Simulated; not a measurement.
# What HF and PBE0-DH cost for CH6B2O

CH6B2O has 10 atoms, and is taken here with a charge of −1 and with spin multiplicity 2. A run at the PBE0-DH/6-31++G** level (108 basis functions) took 14 s, on 2 threads of an Arm Neoverse V2. Every run below took under a minute.

Neighbour distances include: B–O 1.35 Å, B–C 1.54 to 1.58 Å, O–H 0.96 Å, C–H 1.09 to 1.10 Å. Single points with forces, run with an electronic-structure code. Settings: unrestricted. Hardware for each run: 2 threads of an Arm Neoverse V2.

| Method | Basis | Energy (hartree) | Wall time | Notes |
| --- | --- | --- | --- | --- |
| HF | cc-pVTZ-DK (204 functions) | −165.72228 | 3.5 s |  |
| PBE0-DH | 6-31++G** (108 functions) | −166.45436 | 14 s | 4 frozen orbitals |

No ratio is drawn from the two times, since the runs differ in settings.

The PBE0-DH/6-31++G** run was launched with `dft run in.yaml --threads 2 --pin off --events-out ev --progress --plain --max-ram 4352MiB`.

Times are wall-clock times, each measured once on a shared host, where other jobs can slow it. The program was a development build of December 2026, and later builds may differ in speed. Unless noted, its times include a search for a lower state from other starts. Results belong to these settings; their convergence is not shown here.
